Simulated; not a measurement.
Si3H2F2 at 2 levels of theory: results, times and hardware

Si3H2F2 (SMILES F[SiH2][Si](F)=[Si]) has 7 atoms, and is taken here as neutral and with spin multiplicity 3, which need not be its ground state. A run at the r²SCAN-D4/def2-SVP level (92 basis functions) finished in 7.5 s, on 1 thread of an Arm Neoverse V2. Every run below took under ten seconds.

Neighbour distances: Si–Si 2.22 to 2.30 Å, Si–F 1.64 to 1.68 Å, Si–H 1.47 Å. Single points, computed with an electronic-structure code. Settings: unrestricted. Hardware for each run: 1 thread of an Arm Neoverse V2.

Method     Basis                    Energy (hartree)  Wall time  Notes
r²SCAN-D4  def2-SVP (92 functions)  −1068.76106       7.5 s      no search from other starts
HF         STO-3G (39 functions)    −1053.94409       1.2 s

No cost ratio is given, since the runs differ in settings.

The r²SCAN-D4/def2-SVP run was launched with:
    dft run input.yaml --threads 1 --pin off --max-ram 2610MiB --events-out events.jsonl --progress --plain --runs-dir runs

Times are wall-clock times, each measured once on a shared host, where other jobs can slow it. The times of the program are those of a development build of December 2026. Unless noted, its times include a search for a lower state from other starts. Results belong to these settings; their convergence is not shown here.
